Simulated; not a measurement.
# How long does CCSD(T) take for Si3H4?

Si3H4 (SMILES [Si]1[SiH2][SiH2]1) has 7 atoms, and is taken here as neutral and with spin multiplicity 1. A run at the CCSD(T)/def2-TZVP level (135 basis functions) took 6.6 s, on 2 threads of an Arm Neoverse V1. Every run below took under ten seconds.

Neighbour distances: Si–Si 2.24 to 2.54 Å, Si–H 1.49 Å. Single points, computed with an electronic-structure code. Each run used 2 threads of an Arm Neoverse V1.
- PBE0 (def2-TZVPD, 165 functions; also forces): 3.9 s; energy −870.45292 hartree, HOMO–LUMO gap 3.71 eV, dipole 0.72 D
- CCSD(T) (def2-TZVP, 135 functions; 15 frozen orbitals): 6.6 s; energy −869.45555 hartree, correlation energy −0.41126 hartree

No ratio is drawn from the two times, since the runs differ in settings.

Another geometry was used too. Neighbour distances: Si–Si 2.30 to 2.38 Å, Si–H 1.47 Å. Single point, computed with an electronic-structure code. Settings: def2-SVP (74 functions); no search from other starts. r²SCAN-D4 took 1.2 s on 2 threads of an Arm Neoverse V1. Result: energy −870.42306 hartree.

The CCSD(T)/def2-TZVP run was launched with `dft run input.yaml --threads 2 --pin off --max-ram 4350MiB --events-out events.jsonl --progress --plain --runs-dir runs`.

Each time is the wall time of a single run on a shared host, where other jobs can slow it. The times of the program are those of a development build of December 2026. Unless noted, its times include a search for a lower state from other starts. Results belong to these settings; their convergence is not shown here.
